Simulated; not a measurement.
# C2H9NSSi at 8 levels of theory: results, times and hardware

C2H9NSSi (SMILES CNC([SiH3])S) has 14 atoms, and is taken here as neutral and with spin multiplicity 1. A run at the CCSD(T)/def2-TZVPP level (303 basis functions) needed 16 min, on 4 threads of an Arm Neoverse V1.

Neighbour distances include: C–S 1.81 Å, Si–C 1.90 Å, C–N 1.45 Å, S–H 1.34 Å. Single points, run with an electronic-structure code. Each one ran with 4 threads of an Arm Neoverse V1.

| Method | Basis | Energy (hartree) | Correlation energy (hartree) | HOMO–LUMO gap (eV) | Dipole (D) | Wall time | Notes |
| --- | --- | --- | --- | --- | --- | --- | --- |
| PBE-D4 | def2-TZVPP (303 functions) | −823.62091 | – | 4.51 | 1.32 | 3.8 s | also forces |
| r²SCAN-D4 | def2-TZVPP (303 functions) | −823.98114 | – | 5.10 | 1.37 | 7.5 s | also forces |
| B3LYP-D4 | def2-TZVPP (303 functions) | −824.18188 | – | 6.34 | 1.32 | 8.0 s | also forces |
| PBE0-D4 | def2-TZVPP (303 functions) | −823.70093 | – | 6.78 | – | 4.8 s |  |
| ωB97X-V | def2-TZVPP (303 functions) | −823.97308 | – | 11.22 | – | 12 s |  |
| B2PLYP | def2-TZVPP (303 functions) | −823.74287 | – | – | – | 9.0 s | 13 frozen orbitals |
| MP2 | def2-QZVPP (581 functions) | −822.90079 | −0.93615 | – | – | 42 s | 13 frozen orbitals |
| CCSD(T) | def2-TZVPP (303 functions) | −822.91378 | −0.97612 | – | – | 16 min | 13 frozen orbitals |

With matching settings and hardware, r²SCAN-D4/def2-TZVPP took about 2.0 times as long as PBE-D4/def2-TZVPP, and B3LYP-D4/def2-TZVPP about 2.1 times. No ratio to PBE-D4/def2-TZVPP is drawn for the other higher levels, since the runs differ in settings.

The CCSD(T)/def2-TZVPP run was launched with `dft run in.yaml --threads 4 --pin off --events-out ev --progress --plain --max-ram 10444MiB`.

Times are wall-clock times, each measured once on a host shared with other jobs, which makes it rough. The program was a development build of December 2026, and later builds may differ in speed. Unless noted, its times include a search for a lower state from other starts. The results hold for the settings shown, and need not be converged.
